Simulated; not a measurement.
Pd2H at 11 levels of theory: results, times and hardware

Pd2H has 3 atoms, and is taken here with a charge of −1 and with spin multiplicity 5, which need not be its ground state. A run at the CCSD(T)/def2-TZVPPD level (129 basis functions) took 60 s, on 4 threads of an Arm Neoverse V2, building on an earlier run. Every run below took under five minutes.

Neighbour distances: Pd–Pd 2.43 Å, Pd–H 1.66 Å. Single points, computed with an electronic-structure code. Settings: unrestricted; no search from other starts. Hardware for each run: 4 threads of an Arm Neoverse V2.

Method      Basis                        Energy (hartree)  Correlation energy (hartree)  Wall time  Notes
LDA         def2-TZVPD (89 functions)    −255.90670        –                             2.0 s      core potential; started from an earlier run
PBE-D4      def2-TZVPD (89 functions)    −256.40158        –                             4.3 s      core potential; started from an earlier run
r²SCAN-D4   def2-TZVPD (89 functions)    −256.44406        –                             10 s       core potential; started from an earlier run
HF          STO-3G (55 functions)        −9779.12207       –                             2.6 s
B3LYP-D4    def2-TZVPD (89 functions)    −256.44744        –                             3.6 s      core potential; started from an earlier run
HSE06-D4    def2-TZVPD (89 functions)    −256.32190        –                             3.5 s      core potential; started from an earlier run
r²SCANh-D4  def2-TZVPD (89 functions)    −256.39804        –                             21 s       core potential; started from an earlier run
B2PLYP      def2-TZVPD (89 functions)    −256.03730        –                             3.1 s      no frozen orbitals; core potential; started from an earlier run
MP2         def2-TZVPD (89 functions)    −255.53856        −0.91939                      0.95 s     no frozen orbitals; core potential; started from an earlier run
RPA@PBE     def2-TZVPD (89 functions)    −255.86441        −1.38043                      3.9 s      no frozen orbitals; core potential; started from an earlier run
CCSD(T)     def2-TZVPPD (129 functions)  −255.90617        −1.28160                      60 s       no frozen orbitals; core potential; started from an earlier run

No ratio to PBE-D4/def2-TZVPD is drawn for the higher levels, because of different settings or a start from an earlier run. The highest filled level lies above zero in at least one run, where the extra charge is then held only by the finite basis. ⟨S²⟩ of the unrestricted determinant reaches 6.55, against 6.00 for a pure spin state. The T1 diagnostic reaches 0.046, so coupled cluster is less dependable here than usual.

The CCSD(T)/def2-TZVPPD run was launched with:
    dft run in.yaml --threads 4 --pin off --events-out ev --progress --plain --max-ram 3916MiB

Each time is the wall time of a single run on a shared host, where other jobs can slow it. The times of the program are those of a development build of December 2026. The results hold for the settings shown, and need not be converged.
